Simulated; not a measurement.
# The cost of calculations on CH4SeSi2

CH4SeSi2 (SMILES [SiH2]=C[SiH]=[Se]) has 8 atoms, and is taken here as neutral and with spin multiplicity 1. A run at the r²SCAN-D4/def2-SVP level (102 basis functions) took 2.8 s, on 1 thread of an Intel Xeon Platinum 8375C (Ice Lake).

Neighbour distances: Si–Se 2.12 Å, Si–C 1.77 to 1.84 Å, Si–H 1.45 to 1.46 Å, C–H 1.08 Å. Single points, run with an electronic-structure code. Each one ran with 1 thread of an Intel Xeon Platinum 8375C (Ice Lake).

| Method | Basis | Energy (hartree) | Wall time | Notes |
| --- | --- | --- | --- | --- |
| r²SCAN-D4 | def2-SVP (102 functions) | −3020.43824 | 2.8 s | no search from other starts |
| HF | STO-3G (45 functions) | −2984.39804 | 0.51 s |  |

No cost ratio is given, since the runs differ in settings.

The r²SCAN-D4/def2-SVP run was launched with `dft run input.yaml --threads 1 --pin off --max-ram 2610MiB --events-out events.jsonl --progress --plain --runs-dir runs`.

Each time is the wall time of a single run on a shared host, where other jobs can slow it. The times of the program are those of a development build of December 2026. Unless noted, its times include a search for a lower state from other starts. The results hold for the settings shown, and need not be converged.
